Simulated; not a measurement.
# Timings for Li3Cu3P2O8: PBE and r²SCAN

The system is a periodic cell of composition Li3Cu3P2O8. A run at the r²SCAN level (16 atoms, 5×5×4 k mesh) finished in 3.5 min, on 1 thread of an Arm Neoverse V2.

Cell: 16 atoms, space group P1, edges of 5.110, 5.386 and 6.276 Å, angles of 90.2°, 90.1° and 90°, 10.79 Å³ per atom. Single points with forces, stress, populations and field gradients, run with an electronic-structure code. Settings: a 5×5×4 k mesh; no spin polarisation. Hardware for each run: 1 thread of an Arm Neoverse V2.

| Method | Basis | Gap (eV) | Pressure (GPa) | Largest force (eV/Å) | Wall time | Notes |
| --- | --- | --- | --- | --- | --- | --- |
| PBE | PAW, 420 eV | 0.71 | 0.3 | 0.216 | 2.3 min | also fields on a grid |
| r²SCAN | PAW, 500 eV | 1.00 | −4.8 | 0.492 | 3.5 min |  |

No cost ratio is given, since the runs differ in settings.

The r²SCAN run was launched with `dft run input.yaml --threads 1 --pin off --max-ram 2560MiB --backend cpu --events-out ev --progress --plain --runs-dir out`.

Each time is the wall time of a single run on a shared host, where other jobs can slow it. The times of the program are those of a development build of December 2026. Gaps are read on the k mesh, which can miss the band edges. Results belong to these settings; their convergence is not shown here.
